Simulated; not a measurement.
# C5H12O2 at 11 levels of theory: results, times and hardware

C5H12O2 (SMILES CCCC(O)CO) has 19 atoms, and is taken here as neutral and with spin multiplicity 1. A run at the CCSD(T)/def2-TZVPP level (385 basis functions) finished in 22 s, on one NVIDIA H100 GPU and 2 threads of an AMD EPYC 7R13 (Zen 3). Every run below took under a minute.

Neighbour distances: C–O 1.40 to 1.43 Å, C–C 1.52 Å, O–H 0.96 Å, C–H 1.09 to 1.10 Å. Single points, run with an electronic-structure code. Each run used one NVIDIA H100 GPU and 2 threads of an AMD EPYC 7R13 (Zen 3).

| Method | Basis | Energy (hartree) | Correlation energy (hartree) | HOMO–LUMO gap (eV) | Dipole (D) | Wall time | Notes |
| --- | --- | --- | --- | --- | --- | --- | --- |
| BLYP-D4 | def2-TZVPP (385 functions) | −348.22272 | – | 5.83 | – | 3.5 s |  |
| revPBE-D4 | def2-TZVPP (385 functions) | −348.27086 | – | 5.95 | – | 3.2 s |  |
| B97M-V | def2-TZVPP (385 functions) | −348.30018 | – | 6.67 | – | 5.5 s |  |
| r²SCAN-D4 | def2-TZVPP (385 functions) | −348.14579 | – | 6.97 | 1.97 | 4.3 s | also forces |
| CAM-B3LYP-D4 | def2-TZVPP (385 functions) | −348.19093 | – | 10.68 | – | 4.3 s |  |
| HSE06-D4 | def2-TZVPP (385 functions) | −347.92963 | – | 7.65 | – | 5.5 s |  |
| PBE0-D4 | def2-TZVPP (385 functions) | −347.94978 | – | 8.43 | – | 5.5 s |  |
| PBE-QIDH | def2-TZVPP (385 functions) | −347.89476 | – | – | – | 5.0 s | 7 frozen orbitals |
| MP2 | def2-QZVPP (759 functions) | −347.65246 | −1.45101 | – | – | 7.5 s | 7 frozen orbitals |
| RPA@PBE | def2-TZVPP (385 functions) | −348.31214 | −2.19827 | – | – | 6.0 s | 7 frozen orbitals |
| CCSD(T) | def2-TZVPP (385 functions) | −347.65315 | −1.46792 | – | – | 22 s | 7 frozen orbitals |

No ratio to BLYP-D4/def2-TZVPP is drawn for the higher levels, because of different settings or a GPU on a shared host.

The CCSD(T)/def2-TZVPP run was launched with `dft run in.yaml --threads 2 --pin off --events-out ev --progress --plain --max-ram 32768MiB --backend cuda --devices 0, --max-vram 18GiB`.

Times are wall-clock times, each measured once on a host shared with other jobs, which makes it rough. Other jobs may have used the GPU too. The program was a development build of December 2026, and later builds may differ in speed. Unless noted, its times include a search for a lower state from other starts. Results belong to these settings; their convergence is not shown here.
